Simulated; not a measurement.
Ni9Al9 at 3 levels of theory: results, times and hardware

The system is a slab of composition Ni9Al9. A relaxation of the atoms at the r²SCAN level (18 atoms, 14×10×1 k mesh) took 8.6 min, on 8 threads of an Arm Neoverse V1.

Starting cell: 18 atoms, edges of 2.887, 4.083 and 32.331 Å, angles of 90°. Relaxations of the atoms, run with an electronic-structure code. Further output: fields on a grid. Settings: a 14×10×1 k mesh; no spin polarisation.

Method  Basis        Gap (eV)  Wall time  Hardware
LDA     PAW, 420 eV  none      3.6 min    8 threads, Arm Neoverse V2
PBE     PAW, 420 eV  none      3.5 min    8 threads, Arm Neoverse V2
r²SCAN  PAW, 500 eV  none      8.6 min    8 threads, Arm Neoverse V1

No ratio to PBE is drawn for r²SCAN, since the runs differ in hardware and settings.

The r²SCAN run was launched with:
    dft run input.yaml --threads 8 --pin off --max-ram 20480MiB --backend cpu --events-out ev --progress --plain --runs-dir out

Each time is the wall time of a single run on a shared host, where other jobs can slow it. The program was a development build of December 2026, and later builds may differ in speed. Results belong to these settings; their convergence is not shown here.
